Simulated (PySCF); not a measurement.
# Timings for C7H6: PBE, PBE0 and more

C7H6 (SMILES C#CC=CCC#C) has 13 atoms, and is taken here as neutral and with spin multiplicity 1. An NMR calculation at the PBE0/pcSseg-1 level (149 basis functions) needed 13 s in PySCF, on 1 thread of an Intel Xeon Platinum 8488C (Sapphire Rapids). Every run below took under a minute.

Neighbour distances: C–C 1.20 to 1.50 Å, C–H 1.05 to 1.10 Å. NMR calculations with field gradients, computed with PySCF 2.14.0 (with in-house routines). Settings: density fitting. Each run used 1 thread of an Intel Xeon Platinum 8488C (Sapphire Rapids).
- HCTH407 (ANO-RCC-VDZP, 128 functions; continuum solvent, dimethylsulfoxide; also a triplet excitation): 22 s; mean C shielding 106.4 ppm, mean H shielding 27.36 ppm, HOMO–LUMO gap 4.27 eV
- PBE (3-21G, 75 functions; also a triplet excitation): 7.2 s; mean C shielding 128.9 ppm, mean H shielding 29.34 ppm, HOMO–LUMO gap 4.37 eV
- PBE0 (pcSseg-1, 149 functions): 13 s; mean C shielding 96.7 ppm, mean H shielding 27.96 ppm, HOMO–LUMO gap 6.15 eV

No ratio to PBE/3-21G is drawn for PBE0/pcSseg-1, since the runs differ in settings.

Times are wall-clock times, each measured once on a shared host, where other jobs can slow it. Results belong to these settings; their convergence is not shown here.
